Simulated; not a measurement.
# How long does CCSD(T) take for CH4AlCl3O?

CH4AlCl3O (SMILES [OH2+][CH2][Al-]([Cl])([Cl])[Cl]) has 10 atoms, and is taken here as neutral and with spin multiplicity 1. A run at the CCSD(T)/def2-SVP level (120 basis functions) finished in 9.3 s, on 2 threads of an Intel Xeon 6975P-C (Granite Rapids). Every run below took under ten seconds.

Neighbour distances include: Al–Cl 2.10 to 2.20 Å, Al–C 2.01 Å, C–O 1.53 Å, O–H 1.00 Å. Single points, computed with an electronic-structure code. Hardware for each run: 2 threads of an Intel Xeon 6975P-C (Granite Rapids).

| Method | Basis | Energy (hartree) | Correlation energy (hartree) | Wall time | Notes |
| --- | --- | --- | --- | --- | --- |
| MP2 | def2-TZVPP (286 functions) | −1736.82506 | −1.07718 | 8.4 s | 22 frozen orbitals |
| CCSD(T) | def2-SVP (120 functions) | −1735.93474 | −0.87770 | 9.3 s | 22 frozen orbitals |

No ratio is drawn from the two times, since the runs differ in settings.

Another geometry was used too. Neighbour distances include: Al–Cl 2.03 to 2.13 Å, Al–C 2.10 Å, C–O 1.49 Å, O–H 1.00 to 1.01 Å. Single point, computed with an electronic-structure code. Settings: def2-SVP (120 functions); no search from other starts. r²SCAN-D4 took 1.4 s on 2 threads of an Intel Xeon 6975P-C (Granite Rapids). Result: energy −1738.17665 hartree, HOMO–LUMO gap 7.15 eV.

The CCSD(T)/def2-SVP run was launched with `dft run input.yaml --threads 2 --pin off --max-ram 5220MiB --events-out events.jsonl --progress --plain --runs-dir runs`.

Each time is the wall time of a single run on a shared host, where other jobs can slow it. The times of the program are those of a development build of December 2026. Unless noted, its times include a search for a lower state from other starts. The results hold for the settings shown, and need not be converged.
